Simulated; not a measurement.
The cost of calculations on Si5O6

Si5O6 has 11 atoms, and is taken here as neutral and with spin multiplicity 1. A run at the CCSD(T)/def2-SVP level (174 basis functions) took 87 s, on 4 threads of an Arm Neoverse V2, building on an earlier run. Every run below took under five minutes.

Neighbour distances: Si–Si 2.37 to 2.41 Å, Si–O 1.55 to 1.72 Å. Single points, run with an electronic-structure code. Settings: no search from other starts. Hardware for each run: 4 threads of an Arm Neoverse V2.

Method      Basis                      Energy (hartree)  Correlation energy (hartree)  HOMO–LUMO gap (eV)  Dipole (D)  Wall time  Notes
PBE-D4      def2-TZVP (371 functions)  −1898.24072       –                             1.90                –           7.5 s      started from an earlier run
B97M-V      def2-TZVP (371 functions)  −1898.89221       –                             2.23                –           29 s       started from an earlier run
r²SCAN-D4   def2-TZVP (371 functions)  −1899.06388       –                             2.16                5.46        16 s       started from an earlier run; also forces
HF          6-31G (119 functions)      −1893.61965       –                             9.43                –           1.1 s
B3LYP-D4    6-31G (119 functions)      −1898.77654       –                             3.68                –           3.0 s
PBE0-D4     def2-TZVP (371 functions)  −1898.32369       –                             3.85                –           17 s       started from an earlier run
r²SCANh-D4  def2-TZVP (371 functions)  −1899.01721       –                             2.90                –           24 s       started from an earlier run
CCSD(T)     def2-SVP (174 functions)   −1894.87090       −1.59005                      –                   –           87 s       31 frozen orbitals; started from an earlier run

With matching settings and hardware, B3LYP-D4/6-31G took about 2.8 times as long as HF/6-31G. No ratio to HF/6-31G is drawn for PBE0-D4/def2-TZVP, r²SCANh-D4/def2-TZVP or CCSD(T)/def2-SVP, since the runs differ in settings.

The CCSD(T)/def2-SVP run was launched with:
    dft run in.yaml --threads 4 --pin off --events-out ev --progress --plain --max-ram 6963MiB

Each time is the wall time of a single run on a shared host, where other jobs can slow it. The program was a development build of December 2026, and later builds may differ in speed. The results hold for the settings shown, and need not be converged.
